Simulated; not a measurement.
# Timings for C10H30Ge4: PBE, PBE0 and more

C10H30Ge4 has 44 atoms, and is taken here with a charge of +1 and with spin multiplicity 2. A run at the PBE0-D4/def2-TZVP level (682 basis functions) finished in 9.0 s, on one NVIDIA H100 GPU and 2 threads of an AMD EPYC 7R13 (Zen 3).

Neighbour distances: Ge–Ge 2.45 Å, Ge–C 1.98 to 1.99 Å, C–H 1.11 Å. Single points, run with an electronic-structure code. Settings: def2-TZVP (682 functions); unrestricted; no search from other starts; density fitting. Each run used one NVIDIA H100 GPU and 2 threads of an AMD EPYC 7R13 (Zen 3).
- PBE-D4 (started from an earlier run): 7.0 s; energy −8705.33509 hartree
- PBE0-D4: 9.0 s; energy −8705.62539 hartree
- ωB97M-V (started from an earlier run): 14 s; energy −8706.39405 hartree

No ratio to PBE-D4 is drawn for PBE0-D4 or ωB97M-V, because of different settings or a start from an earlier run.

The PBE0-D4 run was launched with `dft run in.yaml --threads 2 --pin off --events-out ev --progress --plain --max-ram 32768MiB --backend cuda --devices 0, --max-vram 18GiB`.

Times are wall-clock times, each measured once on a host shared with other jobs, which makes it rough. Other jobs may have used the GPU too. The program was a development build of December 2026, and later builds may differ in speed. Results belong to these settings; their convergence is not shown here.
